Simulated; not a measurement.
# SiSbH5O2Cl at 3 levels of theory: results, times and hardware

SiSbH5O2Cl (SMILES O[SiH2][OH+][SbH][Cl]) has 10 atoms, and is taken here with a charge of +1 and with spin multiplicity 1. A run at the CCSD(T)/def2-SVP level (115 basis functions) took 9.9 s, on 2 threads of an Intel Xeon 6975P-C (Granite Rapids). Every run below took under a minute.

Neighbour distances include: Sb–Cl 2.37 Å, Sb–O 2.26 Å, Si–O 1.67 to 1.78 Å, Sb–H 1.75 Å. Single points, computed with an electronic-structure code. Settings: core potential. Each one ran with 2 threads of an Intel Xeon 6975P-C (Granite Rapids).

| Method | Basis | Energy (hartree) | Correlation energy (hartree) | Wall time | Notes |
| --- | --- | --- | --- | --- | --- |
| MP2 | def2-TZVPP (266 functions) | −1141.43969 | −1.12936 | 5.7 s | 16 frozen orbitals |
| CCSD(T) | def2-SVP (115 functions) | −1140.62345 | −0.78338 | 9.9 s | 16 frozen orbitals |

No ratio is drawn from the two times, since the runs differ in settings.

Another geometry was used too. Neighbour distances include: Sb–Cl 2.29 Å, Sb–O 2.31 Å, Si–O 1.63 to 1.69 Å, Sb–H 1.72 Å. Single point, run with an electronic-structure code. Settings: def2-SVP (115 functions); no search from other starts; core potential. r²SCAN-D4 took 1.2 s on 2 threads of an Intel Xeon 6975P-C (Granite Rapids). Result: energy −1142.84956 hartree, HOMO–LUMO gap 3.68 eV.

The CCSD(T)/def2-SVP run was launched with `dft run input.yaml --threads 2 --pin off --max-ram 4350MiB --events-out events.jsonl --progress --plain --runs-dir runs`.

Times are wall-clock times, each measured once on a host shared with other jobs, which makes it rough. The times of the program are those of a development build of December 2026. Unless noted, its times include a search for a lower state from other starts. The results hold for the settings shown, and need not be converged.
